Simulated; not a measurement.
# Timings for VCd15Se16: PBE, HSE06 and more

The system is a supercell of composition VCd15Se16. A run at the HSE06 level (32 atoms, 1×1×1 shifted k mesh) finished in 91 s, on one NVIDIA H100 GPU and 2 threads of an AMD EPYC 7R13 (Zen 3), building on an earlier run. Every run below took under five minutes.

Cell: 32 atoms, edges of 8.680, 8.680 and 14.156 Å, angles of 90°, 90° and 120°, 28.87 Å³ per atom. Single points with forces, run with an electronic-structure code. Settings: a 1×1×1 shifted k mesh; spin-polarised; total moment held. Each one ran with one NVIDIA H100 GPU and 2 threads of an AMD EPYC 7R13 (Zen 3).

| Method | Basis | Gap (eV) | Largest force (eV/Å) | Net moment (μB) | Wall time | Notes |
| --- | --- | --- | --- | --- | --- | --- |
| PBE | PAW (an earlier set), 550 eV | 0.66 | 0.037 | 3.00 | 3.3 s |  |
| r²SCAN | PAW (an earlier set), 500 eV | 1.43 | 0.319 | 3.00 | 4.4 s |  |
| HSE06 | PAW (an earlier set), 420 eV | – | 0.465 | – | 91 s | started from an earlier run; also populations, field gradients and analysis of states |

No ratio to PBE is drawn for r²SCAN or HSE06, since the runs differ in settings. At one k point in this cell, the results of HSE06 may be off.

Each time is the wall time of a single run on a host shared with other jobs, which makes it rough. Other jobs may have used the GPU too. The times of the program are those of a development build of December 2026. With spin, its times can include a search for a lower state. Gaps lie between the cell's highest filled and lowest empty level on the k mesh. The 1×1×1 mesh is coarse, and a denser one would cost more. Some runs may not have reached the lowest state. The results hold for the settings shown, and need not be converged.
